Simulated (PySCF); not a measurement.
# C4H5BrO at 2 levels of theory: results, times and hardware

C4H5BrO (SMILES C=COC(=C)Br) has 11 atoms, and is taken here as neutral and with spin multiplicity 1. An NMR calculation at the PBE0/pcSseg-1 level (151 basis functions) finished in 12 s in PySCF, on 1 thread of an Arm Neoverse V2. Every run below took under a minute.

Neighbour distances: C–Br 1.93 Å, C–O 1.33 to 1.37 Å, C–C 1.32 Å, C–H 1.07 to 1.08 Å. NMR calculations, computed with PySCF 2.14.0 (with in-house routines). Settings: pcSseg-1 (151 functions); density fitting. Each one ran with 1 thread of an Arm Neoverse V2.
- KT3: 17 s; mean C shielding 67.7 ppm, mean H shielding 26.70 ppm, HOMO–LUMO gap 4.27 eV
- PBE0 (also field gradients): 12 s; mean C shielding 58.8 ppm, mean H shielding 26.41 ppm, HOMO–LUMO gap 6.40 eV

No cost ratio is given, since the runs differ in settings.

Each time is the wall time of a single run on a shared host, where other jobs can slow it. The results hold for the settings shown, and need not be converged.
